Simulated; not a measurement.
# What r²SCAN and CCSD(T) cost for C7H10

C7H10 (SMILES CC1=CCC(C)=C1) has 17 atoms, and is taken here as neutral and with spin multiplicity 1. A run at the CCSD(T)/def2-SVP level (148 basis functions) finished in 66 s, on 2 threads of an Arm Neoverse V2. Every run below took under five minutes.

Neighbour distances: C–C 1.35 to 1.51 Å, C–H 1.09 to 1.11 Å. Single points, computed with an electronic-structure code. Hardware for each run: 2 threads of an Arm Neoverse V2.

| Method | Basis | Energy (hartree) | Correlation energy (hartree) | Wall time | Notes |
| --- | --- | --- | --- | --- | --- |
| MP2 | def2-TZVPP (357 functions) | −272.12270 | −1.15428 | 21 s | 7 frozen orbitals |
| CCSD(T) | def2-SVP (148 functions) | −271.73468 | −1.05810 | 66 s | 7 frozen orbitals |

No ratio is drawn from the two times, since the runs differ in settings.

Another geometry was used too. Neighbour distances: C–C 1.34 to 1.50 Å, C–H 1.07 to 1.09 Å. Single point, run with an electronic-structure code. Settings: def2-SVP (148 functions); no search from other starts. r²SCAN-D4 took 3.3 s on 2 threads of an Arm Neoverse V2. Result: energy −272.37139 hartree, HOMO–LUMO gap 4.09 eV.

The CCSD(T)/def2-SVP run was launched with `dft run input.yaml --threads 2 --pin off --max-ram 5220MiB --events-out events.jsonl --progress --plain --runs-dir runs`.

Times are wall-clock times, each measured once on a shared host, where other jobs can slow it. The times of the program are those of a development build of December 2026. Unless noted, its times include a search for a lower state from other starts. The results hold for the settings shown, and need not be converged.
